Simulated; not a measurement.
# How long does HSE06 take for Ba8Zr7CuO24?

The system is a supercell of composition Ba8Zr7CuO24 with a charge of −1 per cell. A run at the HSE06 level (40 atoms, 1×1×1 shifted k mesh) needed 4.5 min, on 7 threads of an Arm Neoverse V2. Every run below took under five minutes.

Cell: 40 atoms, edges of 8.362 Å, angles of 90°, 14.62 Å³ per atom. Single point with forces, populations and analysis of states, run with an electronic-structure code. Settings: plane waves to 420 eV with PAW; a 1×1×1 shifted k mesh; spin-polarised; symmetry off. HSE06 took 4.5 min on 7 threads of an Arm Neoverse V2. Result: gap 2.74 eV, largest force 0.110 eV/Å, net moment 2.00 μB.

Starting cell: 40 atoms, edges of 8.362 Å, angles of 90°, 14.62 Å³ per atom. Its atoms' positions may differ from those above. Relaxation of the atoms, computed with an electronic-structure code. Further output: populations. Settings: plane waves to 420 eV with PAW; a 1×1×1 shifted k mesh; no spin polarisation; symmetry off. PBEsol took 32 s on 7 threads of an Arm Neoverse V2. Result: no gap.

The HSE06 run was launched with `dft run in.yaml --threads 7 --pin off --max-ram 13300MiB --runs-dir r --events-out ev --progress --plain`.

Times are wall-clock times, each measured once on a shared host, where other jobs can slow it. The program was a development build of December 2026, and later builds may differ in speed. With spin, its times can include a search for a lower state. Gaps lie between the cell's highest filled and lowest empty level on the k mesh. The 1×1×1 mesh is coarse, and a denser one would cost more. Results belong to these settings; their convergence is not shown here.
